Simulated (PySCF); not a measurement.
# C3H5NOSi: results and run times by method

C3H5NOSi (SMILES NC(=O)C#C[SiH3]) has 11 atoms, and is taken here as neutral and with spin multiplicity 1. An NMR calculation at the B3LYP/pcSseg-2 level (293 basis functions) took 59 s in PySCF, on 1 thread of an Arm Neoverse N1. Every run below took under five minutes.

Neighbour distances include: Si–C 1.84 Å, C–O 1.21 Å, C–N 1.36 Å, C–C 1.22 to 1.47 Å. NMR calculations, computed with PySCF 2.14.0 (with in-house routines). Settings: pcSseg-2 (293 functions); density fitting. Each one ran with 1 thread of an Arm Neoverse N1.
- KT3: 73 s; mean C shielding 75.0 ppm, mean H shielding 26.88 ppm, HOMO–LUMO gap 4.19 eV
- PBE: 73 s; mean C shielding 64.0 ppm, mean H shielding 26.61 ppm, HOMO–LUMO gap 3.99 eV
- B3LYP: 59 s; mean C shielding 62.0 ppm, mean H shielding 26.90 ppm, HOMO–LUMO gap 6.01 eV

At the same numerical settings on the same kind of machine, B3LYP took about 0.81 times as long as PBE. A ratio under one can come from fewer iterations or a quieter host.

Each time is the wall time of a single run on a host shared with other jobs, which makes it rough. Results belong to these settings; their convergence is not shown here.
